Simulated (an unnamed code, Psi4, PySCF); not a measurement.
# What PBE and CCSD(T) cost for CH3ClOZn

CH3ClOZn (SMILES C[O][Zn][Cl]) has 7 atoms, and is taken here as neutral and with spin multiplicity 1. A run at the CCSD(T)/def2-TZVPP level (210 basis functions) finished in 49 s in the unnamed code, on 4 threads of an AMD EPYC 7R43 (Zen 3).

Neighbour distances: Zn–Cl 2.08 Å, Zn–O 1.76 Å, C–O 1.40 Å, C–H 1.09 to 1.10 Å. Single points, computed with the unnamed code. Each one ran with 4 threads of an AMD EPYC 7R43 (Zen 3).

| Method | Basis | Energy (hartree) | Correlation energy (hartree) | HOMO–LUMO gap (eV) | Dipole (D) | Wall time | Notes |
| --- | --- | --- | --- | --- | --- | --- | --- |
| BLYP-D4 | def2-TZVPP (210 functions) | −2354.90886 | – | 3.97 | – | 1.2 s |  |
| revPBE-D4 | def2-TZVPP (210 functions) | −2354.61905 | – | 4.07 | – | 1.2 s |  |
| B97M-V | def2-TZVPP (210 functions) | −2354.34955 | – | 4.51 | – | 4.8 s |  |
| r²SCAN-D4 | def2-TZVPP (210 functions) | −2354.74469 | – | 4.61 | 1.52 | 2.9 s | also forces |
| HSE06-D4 | def2-TZVPP (210 functions) | −2354.30706 | – | 5.67 | – | 2.0 s |  |
| PBE0-D4 | def2-TZVPP (210 functions) | −2354.32217 | – | 6.44 | – | 3.1 s |  |
| r²SCAN0-D4 | def2-TZVPP (210 functions) | −2354.68731 | – | 6.84 | – | 3.1 s |  |
| B2PLYP | def2-TZVPP (210 functions) | −2354.35568 | – | – | – | 3.1 s | 16 frozen orbitals |
| MP2 | def2-QZVPP (374 functions) | −2353.15223 | −1.18902 | – | – | 9.5 s | 16 frozen orbitals |
| RPA@PBE | def2-TZVPP (210 functions) | −2353.41744 | −1.59256 | – | – | 2.8 s | 16 frozen orbitals |
| CCSD(T) | def2-TZVPP (210 functions) | −2353.02266 | −1.12156 | – | – | 49 s | 16 frozen orbitals |

At the same numerical settings on the same kind of machine, B2PLYP/def2-TZVPP took about 2.4 times as long as BLYP-D4/def2-TZVPP, RPA@PBE/def2-TZVPP about 2.2 times and CCSD(T)/def2-TZVPP about 39 times. No ratio to BLYP-D4/def2-TZVPP is drawn for r²SCAN-D4/def2-TZVPP or MP2/def2-QZVPP, since the runs differ in settings.

Another geometry was used too. Neighbour distances: Zn–Cl 2.08 Å, Zn–O 1.76 Å, C–O 1.40 Å, C–H 1.10 Å. Single points, run with PySCF 2.14.0. Settings: density fitting. Each run used 2 threads of an Intel Xeon Platinum 8375C (Ice Lake).

| Method | Basis | Energy (hartree) | Correlation energy (hartree) | HOMO–LUMO gap (eV) | Dipole (D) | Notes |
| --- | --- | --- | --- | --- | --- | --- |
| PBE-D4 | def2-TZVPP (210 functions) | −2354.26289 | – | 4.02 | 1.48 |  |
| r²SCAN-D4 | def2-TZVPP (210 functions) | −2354.74483 | – | 4.61 | 1.52 |  |
| ωB97M-V | def2-TZVPP (210 functions) | −2354.68445 | – | 10.54 | 1.46 |  |
| PBE-QIDH | def2-TZVPP (210 functions) | −2354.09207 | – | – | – | 12 frozen orbitals |
| MP2 | def2-TZVPP (210 functions) | −2353.33178 | −1.43084 | – | – | 12 frozen orbitals |
| CCSD(T) | def2-TZVP (165 functions) | −2353.14294 | −1.24373 | – | – | 12 frozen orbitals |

Neighbour distances: Zn–Cl 2.08 Å, Zn–O 1.76 Å, C–O 1.40 Å, C–H 1.10 Å. Single points, run with Psi4 1.11. Settings: density fitting. Each one ran with 2 threads of an AMD EPYC 9R45 (Zen 5).

| Method | Basis | Energy (hartree) | Correlation energy (hartree) | HOMO–LUMO gap (eV) | Dipole (D) | Notes |
| --- | --- | --- | --- | --- | --- | --- |
| PBE-D4 | def2-TZVPP (210 functions) | −2354.26290 | – | 4.02 | 1.48 |  |
| r²SCAN-D4 | def2-TZVPP (210 functions) | −2354.74493 | – | 4.61 | 1.52 |  |
| B3LYP-D4 | def2-TZVPP (210 functions) | −2354.92478 | – | 5.89 | 1.49 |  |
| MP2 | def2-QZVPP (374 functions) | −2353.48797 | −1.52495 | – | – | 12 frozen orbitals; density fitting for correlation |
| CCSD(T) | def2-TZVPP (210 functions) | −2353.31973 | −1.41878 | – | – | 12 frozen orbitals; density fitting for correlation |

No ratio to PBE-D4/def2-TZVPP is drawn for the higher levels, since the runs differ in settings.

The CCSD(T)/def2-TZVPP (unnamed code) run was launched with `dft run in.yaml --threads 4 --pin off --events-out ev --progress --plain --max-ram 10444MiB`.

Times are wall-clock times, each measured once on a host shared with other jobs, which makes it rough. The unnamed code was a development build of December 2026, and later builds may differ in speed. Unless noted, its times include a search for a lower state from other starts. The results hold for the settings shown, and need not be converged.
